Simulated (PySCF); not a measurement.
C3H11DyO4: results and run times by method

C3H11DyO4 has 19 atoms, and is taken here with a charge of −1 and with spin multiplicity 1. A run at the B3LYP level (184 basis functions) finished in 25 s in PySCF, on 4 threads of an Arm Neoverse N1, building on an earlier run. Every run below took under a minute.

Neighbour distances include: Dy–O 2.24 to 2.75 Å, C–O 1.35 Å, Dy–H 2.74 Å, O–H 0.97 Å. Single points with forces, computed with PySCF 2.14.0. Settings: Dy lcecp-0-SVP with ECP56, O def2-SVP, C def2-SVP, H def2-SVP (184 functions); density fitting; 10 f electrons in the core, outside the multiplicity; started from an earlier run. Each run used 4 threads of an Arm Neoverse N1.

Method  Energy (hartree)  HOMO–LUMO gap (eV)  Wall time
HF      −449.79970        10.68               11 s
B3LYP   −452.62135        4.71                25 s

No ratio is drawn from the two times, because of a start from an earlier run.

The B3LYP run was launched with:
    OMP_NUM_THREADS=4 python run.py

Times are wall-clock times, each measured once on a shared host, where other jobs can slow it. Results belong to these settings; their convergence is not shown here.
